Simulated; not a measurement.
# Timings for InSi3H7: r²SCAN and PBE0

InSi3H7 (SMILES [SiH3][SiH]([SiH3])[In]) has 11 atoms, and is taken here as neutral and with spin multiplicity 3, which need not be its ground state. A run at the PBE0/def2-TZVPD level (248 basis functions) finished in 86 s, on 2 threads of an Intel Xeon 6975P-C (Granite Rapids).

Neighbour distances: In–Si 2.78 Å, Si–Si 2.35 Å, Si–H 1.50 to 1.51 Å. Single point, run with an electronic-structure code. Settings: def2-TZVPD (248 functions); unrestricted; core potential. PBE0 took 86 s on 2 threads of an Intel Xeon 6975P-C (Granite Rapids). Result: energy −1062.41769 hartree.

Another geometry was used too. Neighbour distances: In–Si 2.78 Å, Si–Si 2.33 Å, Si–H 1.47 to 1.53 Å. Single point, run with an electronic-structure code. Settings: def2-SVP (115 functions); unrestricted; no search from other starts; core potential. r²SCAN-D4 took 3.9 s on 2 threads of an Intel Xeon 6975P-C (Granite Rapids). Result: energy −1062.44032 hartree.

The PBE0/def2-TZVPD run was launched with `dft run input.yaml --threads 2 --pin off --max-ram 4350MiB --events-out events.jsonl --progress --plain --runs-dir runs`.

Each time is the wall time of a single run on a shared host, where other jobs can slow it. The times of the program are those of a development build of December 2026. Unless noted, its times include a search for a lower state from other starts. The results hold for the settings shown, and need not be converged.
